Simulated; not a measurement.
# What PBE and CCSD(T) cost for CH6LiNSi

CH6LiNSi has 10 atoms, and is taken here as neutral and with spin multiplicity 1. A run at the CCSD(T)/def2-TZVPP level (207 basis functions) took 82 s, on 2 threads of an Intel Xeon Platinum 8175M (Skylake). Every run below took under five minutes.

Neighbour distances include: Si–N 1.93 Å, Li–Si 2.53 Å, C–N 1.52 Å, Li–C 2.05 Å. Single points, computed with an electronic-structure code. Settings: def2-TZVPP (207 functions). Each one ran with 2 threads of an Intel Xeon Platinum 8175M (Skylake).

| Method | Energy (hartree) | Correlation energy (hartree) | HOMO–LUMO gap (eV) | Wall time | Notes |
| --- | --- | --- | --- | --- | --- |
| PBE-D4 | −393.18888 | – | – | 4.7 s |  |
| r²SCAN-D4 | −393.39241 | – | – | 7.5 s |  |
| B3LYP-D4 | −393.53048 | – | – | 5.0 s |  |
| PBE0-D4 | −393.23162 | – | 4.84 | 5.5 s |  |
| ωB97M-V | −393.40319 | – | – | 14 s |  |
| CCSD(T) | −392.82432 | −0.63634 | – | 82 s | 7 frozen orbitals |

At the same numerical settings on the same kind of machine, r²SCAN-D4 took about 1.6 times as long as PBE-D4, ωB97M-V about 3.0 times and CCSD(T) about 17 times.

The CCSD(T) run was launched with `dft run in.yaml --threads 2 --pin off --events-out ev --progress --plain --max-ram 4352MiB`.

Each time is the wall time of a single run on a host shared with other jobs, which makes it rough. The times of the program are those of a development build of December 2026. Unless noted, its times include a search for a lower state from other starts. The results hold for the settings shown, and need not be converged.
